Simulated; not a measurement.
# What PBE and HSE06 cost for Al16Sb15

The system is a supercell of composition Al16Sb15 with a charge of +2 per cell. A run at the HSE06 level (31 atoms, 1×1×1 shifted k mesh) took 88 s, on 8 threads of an Intel Xeon Platinum 8488C (Sapphire Rapids), building on an earlier run. Every run below took under five minutes.

Cell: 31 atoms, edges of 10.700 Å, angles of 109.5°, 30.42 Å³ per atom. Single points with forces, run with an electronic-structure code. Settings: a 1×1×1 shifted k mesh; spin-polarised; total moment held. Hardware for each run: 8 threads of an Intel Xeon Platinum 8488C (Sapphire Rapids).

| Method | Basis | Gap (eV) | Largest force (eV/Å) | Net moment (μB) | Wall time | Notes |
| --- | --- | --- | --- | --- | --- | --- |
| LDA | PAW (an earlier set), 420 eV | 0.28 | 0.160 | 1.00 | 8.3 s |  |
| PBE | PAW (an earlier set), 550 eV | 0.45 | 0.029 | 1.00 | 13 s |  |
| r²SCAN | PAW (an earlier set), 500 eV | 0.73 | 0.084 | 1.00 | 18 s |  |
| HSE06 | PAW (an earlier set), 420 eV | – | 0.115 | – | 88 s | started from an earlier run; also populations, field gradients and analysis of states |

No ratio to PBE is drawn for r²SCAN or HSE06, since the runs differ in settings. At one k point in this cell, the results of HSE06 may be off.

The HSE06 run was launched with `dft run input.yaml --threads 8 --pin off --max-ram 18841MiB --backend cpu --events-out ev --progress --plain --runs-dir out`.

Each time is the wall time of a single run on a host shared with other jobs, which makes it rough. The program was a development build of December 2026, and later builds may differ in speed. With spin, its times can include a search for a lower state. Gaps lie between the cell's highest filled and lowest empty level on the k mesh. The 1×1×1 mesh is coarse, and a denser one would cost more. Results belong to these settings; their convergence is not shown here.
